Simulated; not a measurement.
# SrCaSe2 at 3 levels of theory: results, times and hardware

The system is a crystal of composition SrCaSe2. A run at the HSE06 level (4 atoms, 4×4×4 k mesh) needed 1.7 min, on 4 threads of an Arm Neoverse N1.

Cell: 4 atoms, space group P4/mmm, edges of 4.327, 4.327 and 6.295 Å, angles of 90°, 29.46 Å³ per atom. Single points with forces, stress and bands on a path, computed with an electronic-structure code. Settings: no spin polarisation. Each one ran with 4 threads of an Arm Neoverse N1.
- PBE (plane waves to 420 eV with PAW; 6×6×4 mesh): 4.3 s; gap 2.18 eV, pressure −0.7 GPa
- r²SCAN (plane waves to 500 eV with PAW; 6×6×4 mesh): 11 s; gap 2.63 eV, pressure −1.2 GPa
- HSE06 (plane waves to 420 eV with PAW; 4×4×4 mesh; also fields on a grid): 1.7 min; gap 3.10 eV, pressure −1.1 GPa

No ratio to PBE is drawn for r²SCAN or HSE06, since the runs differ in settings.

The HSE06 run was launched with `dft run input.yaml --threads 4 --pin off --max-ram 3686MiB --backend cpu --events-out ev --progress --plain --runs-dir out`.

Each time is the wall time of a single run on a shared host, where other jobs can slow it. The times of the program are those of a development build of December 2026. Gaps are read on the k mesh, which can miss the band edges. Results belong to these settings; their convergence is not shown here.
